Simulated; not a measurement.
# What HF and r²SCAN cost for Si2PH5O

Si2PH5O (SMILES O=[SiH][SiH2]P) has 9 atoms, and is taken here as neutral and with spin multiplicity 1. A run at the r²SCAN-D4/def2-SVP level (93 basis functions) needed 5.1 s, on 1 thread of an Intel Xeon at 2.5 GHz (Skylake/Cascade Lake).

Neighbour distances include: Si–P 2.25 Å, Si–Si 2.31 Å, Si–O 1.51 Å, P–H 1.38 Å. Single points, run with an electronic-structure code. Hardware for each run: 1 thread of an Intel Xeon at 2.5 GHz (Skylake/Cascade Lake).
- r²SCAN-D4 (def2-SVP, 93 functions; no search from other starts): 5.1 s; energy −998.08428 hartree
- HF (STO-3G, 37 functions): 0.80 s; energy −984.81142 hartree

No cost ratio is given, since the runs differ in settings.

The r²SCAN-D4/def2-SVP run was launched with `dft run input.yaml --threads 1 --pin off --max-ram 2610MiB --events-out events.jsonl --progress --plain --runs-dir runs`.

Each time is the wall time of a single run on a shared host, where other jobs can slow it. The times of the program are those of a development build of December 2026. Unless noted, its times include a search for a lower state from other starts. Results belong to these settings; their convergence is not shown here.
